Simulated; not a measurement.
# How long does r²SCAN take for TiZn2?

The system is a crystal of composition TiZn2. A relaxation of cell and atoms at the r²SCAN level (12 atoms, 7×7×4 k mesh) took 38 s, on 4 threads of an Intel Xeon 6975P-C (Granite Rapids).

Starting cell: 12 atoms, space group P6_3/mmc, edges of 5.064, 5.064 and 8.210 Å, angles of 90°, 90° and 120°, 15.19 Å³ per atom. Relaxations of cell and atoms, computed with an electronic-structure code. Settings: no spin polarisation.

| Method | Basis | k mesh | Relaxed volume (Å³/atom) | Gap (eV) | Wall time | Hardware |
| --- | --- | --- | --- | --- | --- | --- |
| PBE | PAW, 420 eV | 6×6×4 | 15.08 | none | 38 s | 2 threads, Arm Neoverse V2 |
| r²SCAN | PAW (an earlier set), 500 eV | 7×7×4 | 14.67 | none | 38 s | 4 threads, Intel Xeon 6975P-C (Granite Rapids) |

No ratio is drawn from the two times, since the runs differ in hardware and settings.

The r²SCAN run was launched with `dft run input.yaml --threads 4 --pin off --max-ram 10240MiB --backend cpu --events-out ev --progress --plain --runs-dir out`.

Each time is the wall time of a single run on a host shared with other jobs, which makes it rough. The program was a development build of December 2026, and later builds may differ in speed. Results belong to these settings; their convergence is not shown here.
